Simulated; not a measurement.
# How long does CCSD(T) take for CH3ClO2Si?

CH3ClO2Si (SMILES O[SiH]1OC1Cl) has 8 atoms, and is taken here as neutral and with spin multiplicity 1. A run at the CCSD(T)/def2-TZVPP level (219 basis functions) took 2.6 min, on 2 threads of an Arm Neoverse V1. Every run below took under five minutes.

Neighbour distances include: C–Cl 1.78 Å, Si–O 1.62 to 1.66 Å, Si–C 1.80 Å, C–O 1.45 Å. Single points, run with an electronic-structure code. Hardware for each run: 2 threads of an Arm Neoverse V1.

| Method | Basis | Energy (hartree) | Correlation energy (hartree) | HOMO–LUMO gap (eV) | Dipole (D) | Wall time | Notes |
| --- | --- | --- | --- | --- | --- | --- | --- |
| BLYP-D4 | def2-TZVPP (219 functions) | −940.17047 | – | 5.12 | – | 3.2 s |  |
| revPBE-D4 | def2-TZVPP (219 functions) | −940.01293 | – | 5.16 | – | 3.2 s |  |
| B97M-V | def2-TZVPP (219 functions) | −939.95938 | – | 5.65 | – | 15 s |  |
| r²SCAN-D4 | def2-TZVPP (219 functions) | −940.05061 | – | 5.66 | 1.55 | 8.0 s | also forces |
| HSE06-D4 | def2-TZVPP (219 functions) | −939.70148 | – | 6.57 | – | 5.5 s |  |
| PBE0-D4 | def2-TZVPP (219 functions) | −939.72457 | – | 7.35 | – | 4.7 s |  |
| r²SCAN0-D4 | def2-TZVPP (219 functions) | −940.01299 | – | 7.70 | – | 8.5 s |  |
| B2PLYP | def2-TZVPP (219 functions) | −939.81984 | – | – | – | 8.5 s | 13 frozen orbitals |
| MP2 | def2-QZVPP (401 functions) | −938.96479 | −1.02038 | – | – | 27 s | 13 frozen orbitals |
| RPA@PBE | def2-TZVPP (219 functions) | −939.33463 | −1.48813 | – | – | 7.0 s | 13 frozen orbitals |
| CCSD(T) | def2-TZVPP (219 functions) | −938.92434 | −1.01131 | – | – | 2.6 min | 13 frozen orbitals |

On like hardware and at like settings, B2PLYP/def2-TZVPP took about 2.7 times as long as BLYP-D4/def2-TZVPP, RPA@PBE/def2-TZVPP about 2.2 times and CCSD(T)/def2-TZVPP about 49 times. No ratio to BLYP-D4/def2-TZVPP is drawn for r²SCAN-D4/def2-TZVPP or MP2/def2-QZVPP, since the runs differ in settings.

The CCSD(T)/def2-TZVPP run was launched with `dft run in.yaml --threads 2 --pin off --events-out ev --progress --plain --max-ram 4352MiB`.

Times are wall-clock times, each measured once on a host shared with other jobs, which makes it rough. The times of the program are those of a development build of December 2026. Unless noted, its times include a search for a lower state from other starts. The results hold for the settings shown, and need not be converged.
